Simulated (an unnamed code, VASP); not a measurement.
# What r²SCAN cost for RbGeBr3

The system is a crystal of composition RbGeBr3. A relaxation of cell and atoms at the r²SCAN+rVV10 level (10 atoms, 4×4×4 k mesh) finished in 2.6 min in the unnamed code, on 4 threads of an Arm Neoverse V1.

Starting cell: 10 atoms, space group R-3, edges of 8.596 Å, angles of 52.7°, 37.26 Å³ per atom. Relaxation of cell and atoms, run with the unnamed code. Further output: fields on a grid. Settings: plane waves to 500 eV with PAW; a 4×4×4 k mesh; no spin polarisation. r²SCAN+rVV10 took 2.6 min on 4 threads of an Arm Neoverse V1. Result: relaxed volume 36.92 Å³/atom, gap 3.56 eV.

The cell is the same as at the start above. Single point with forces and stress, computed with VASP 6.6.1. Settings: plane waves to 500 eV with PAW (Br, Ge_d, Rb_sv); a 4×4×4 k mesh; no spin polarisation; PBEsol. Result: gap 3.11 eV, pressure 0.0 GPa, largest force 0.015 eV/Å.

A busy host probably lengthened the run of PBEsol.

The r²SCAN+rVV10 run was launched with `dft run input.yaml --threads 4 --pin off --max-ram 4608MiB --backend cpu --events-out ev --progress --plain --runs-dir out`.

Times are wall-clock times, each measured once on a host shared with other jobs, which makes it rough. The times of the unnamed code are those of a development build of December 2026. Gaps are read on the k mesh, which can miss the band edges. Results belong to these settings; their convergence is not shown here.
